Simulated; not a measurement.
How long does HSE06 take for Ti35FeO72?

The system is a supercell of composition Ti35FeO72 with a charge of −2 per cell. A run at the HSE06 level (108 atoms, 1×1×1 shifted k mesh) finished in 49 s, on one NVIDIA GB200 GPU and 8 threads of an Arm Neoverse V2. Every run below took under a minute.

Cell: 108 atoms, edges of 11.311, 11.311 and 9.548 Å, angles of 90°, 11.31 Å³ per atom. Single points with forces, populations and analysis of states, computed with an electronic-structure code. Settings: a 1×1×1 shifted k mesh; no spin polarisation; symmetry off. Each one ran with one NVIDIA GB200 GPU and 8 threads of an Arm Neoverse V2.

Method  Basis        Gap (eV)  Largest force (eV/Å)  Wall time
r²SCAN  PAW, 500 eV  0.25      0.518                 5.3 s
HSE06   PAW, 420 eV  1.18      1.648                 49 s

No cost ratio is given, since the runs differ in settings. The forces show that the atoms are well away from equilibrium.

The HSE06 run was launched with:
    dft run in.yaml --threads 8 --pin off --max-ram 118750MiB --runs-dir r --events-out ev --progress --plain --backend cuda --devices 0, --max-vram 170GiB

Times are wall-clock times, each measured once on a host shared with other jobs, which makes it rough. Other jobs may have used the GPU too. The times of the program are those of a development build of December 2026. Gaps lie between the cell's highest filled and lowest empty level on the k mesh. Results belong to these settings; their convergence is not shown here.
